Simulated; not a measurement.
# Timings for CH6GeOSn: HF and r²SCAN

CH6GeOSn has 10 atoms, and is taken here as neutral and with spin multiplicity 1. A run at the r²SCAN-D4/def2-SVP level (116 basis functions) took 2.6 s, on 2 threads of an Arm Neoverse V1. Every run below took under ten seconds.

Neighbour distances include: Sn–C 2.24 Å, Ge–O 1.75 Å, Sn–H 2.08 Å, O–H 0.95 Å. No bond of normal length joins CH4Sn, GeHO and H, which come within 2.03 Å. Single points, computed with an electronic-structure code. Hardware for each run: 2 threads of an Arm Neoverse V1.

| Method | Basis | Energy (hartree) | Wall time | Notes |
| --- | --- | --- | --- | --- |
| r²SCAN-D4 | def2-SVP (116 functions) | −2407.87382 | 2.6 s | no search from other starts; core potential |
| HF | STO-3G (61 functions) | −8129.65248 | 0.68 s |  |

No ratio is drawn from the two times, since the runs differ in settings.

The r²SCAN-D4/def2-SVP run was launched with `dft run input.yaml --threads 2 --pin off --max-ram 4350MiB --events-out events.jsonl --progress --plain --runs-dir runs`.

Times are wall-clock times, each measured once on a shared host, where other jobs can slow it. The program was a development build of December 2026, and later builds may differ in speed. Unless noted, its times include a search for a lower state from other starts. Results belong to these settings; their convergence is not shown here.
